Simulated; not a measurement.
BSiNH6Se: results and run times by method

BSiNH6Se (SMILES B[Se][SiH2]N) has 10 atoms, and is taken here as neutral and with spin multiplicity 1. A run at the r²SCAN-D4/def2-SVP level (108 basis functions) took 1.5 s, on 2 threads of an Intel Xeon at 2.7 GHz. Every run below took under ten seconds.

Neighbour distances include: Si–Se 2.35 Å, B–Se 1.87 Å, Si–N 1.72 Å, Si–H 1.46 Å. Single points, run with an electronic-structure code. Each run used 2 threads of an Intel Xeon at 2.7 GHz.

Method     Basis                     Energy (hartree)  Wall time  Notes
r²SCAN-D4  def2-SVP (108 functions)  −2773.77874       1.5 s      no search from other starts
HF         STO-3G (43 functions)     −2740.82785       0.32 s

No ratio is drawn from the two times, since the runs differ in settings.

The r²SCAN-D4/def2-SVP run was launched with:
    dft run input.yaml --threads 2 --pin off --max-ram 4350MiB --events-out events.jsonl --progress --plain --runs-dir runs

Times are wall-clock times, each measured once on a host shared with other jobs, which makes it rough. The times of the program are those of a development build of December 2026. Unless noted, its times include a search for a lower state from other starts. Results belong to these settings; their convergence is not shown here.
